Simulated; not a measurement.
# The cost of calculations on C2H6GeOSi

C2H6GeOSi (SMILES [OH][GeH2][C]#C[SiH3]) has 11 atoms, and is taken here as neutral and with spin multiplicity 1. A run at the CCSD(T)/def2-TZVPP level (267 basis functions) took 1.8 min, on 4 threads of an AMD EPYC 9R45 (Zen 5). Every run below took under five minutes.

Neighbour distances include: Ge–O 1.78 Å, Ge–C 1.91 Å, Si–C 1.83 Å, C–C 1.21 Å. Single points, run with an electronic-structure code. Hardware for each run: 4 threads of an AMD EPYC 9R45 (Zen 5).

| Method | Basis | Energy (hartree) | Correlation energy (hartree) | HOMO–LUMO gap (eV) | Dipole (D) | Wall time | Notes |
| --- | --- | --- | --- | --- | --- | --- | --- |
| PBE-D4 | def2-TZVPP (267 functions) | −2520.92499 | – | 5.16 | 1.16 | 1.5 s | also forces |
| r²SCAN-D4 | def2-TZVPP (267 functions) | −2521.45613 | – | 5.64 | 1.21 | 2.4 s | also forces |
| PBE0-D4 | def2-TZVPP (267 functions) | −2521.01495 | – | 7.28 | – | 2.0 s |  |
| ωB97M-V | def2-TZVPP (267 functions) | −2521.37703 | – | 11.41 | 1.27 | 6.5 s | also forces |
| ωB97X-V | def2-TZVPP (267 functions) | −2521.29118 | – | 11.72 | – | 4.4 s |  |
| B2PLYP | def2-TZVPP (267 functions) | −2520.97355 | – | – | – | 3.5 s | 17 frozen orbitals |
| MP2 | def2-QZVPP (510 functions) | −2519.73380 | −1.23067 | – | – | 14 s | 17 frozen orbitals |
| CCSD(T) | def2-TZVPP (267 functions) | −2519.43820 | −0.99291 | – | – | 1.8 min | 17 frozen orbitals |

At the same numerical settings on the same kind of machine, r²SCAN-D4/def2-TZVPP took about 1.6 times as long as PBE-D4/def2-TZVPP, and ωB97M-V/def2-TZVPP about 4.3 times. No ratio to PBE-D4/def2-TZVPP is drawn for the other higher levels, since the runs differ in settings.

The CCSD(T)/def2-TZVPP run was launched with `dft run in.yaml --threads 4 --pin off --events-out ev --progress --plain --max-ram 10444MiB`.

Each time is the wall time of a single run on a shared host, where other jobs can slow it. The program was a development build of December 2026, and later builds may differ in speed. Unless noted, its times include a search for a lower state from other starts. The results hold for the settings shown, and need not be converged.
